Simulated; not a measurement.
# CH6OS2Si: results and run times by method

CH6OS2Si (SMILES CSS[SiH2]O) has 11 atoms, and is taken here as neutral and with spin multiplicity 3, which need not be its ground state. A run at the ωB97/6-31++G** level (138 basis functions) took 44 s, on 4 threads of an Arm Neoverse V2.

Neighbour distances include: S–S 2.06 Å, Si–S 2.14 Å, C–S 1.80 Å, Si–O 1.64 Å. Single point with forces, run with an electronic-structure code. Settings: 6-31G* (94 functions); unrestricted. r²SCAN0-D3(BJ)-ATM took 6.0 s on 4 threads of an Arm Neoverse V2. Result: energy −1202.51682 hartree, dipole 4.07 D.

Another geometry was used too. Neighbour distances include: S–S 2.17 Å, Si–S 2.25 Å, C–S 1.89 Å, Si–O 1.72 Å. The geometry need not be a minimum. Single point with forces, computed with an electronic-structure code. Settings: 6-31++G** (138 functions); unrestricted. ωB97 took 44 s on 4 threads of an Arm Neoverse V2. Result: energy −1202.65086 hartree, dipole 4.40 D.

The ωB97/6-31++G** run was launched with `dft run in.yaml --threads 4 --pin off --events-out ev --progress --plain --max-ram 10444MiB`.

Times are wall-clock times, each measured once on a host shared with other jobs, which makes it rough. The times of the program are those of a development build of December 2026. Unless noted, its times include a search for a lower state from other starts. The results hold for the settings shown, and need not be converged.
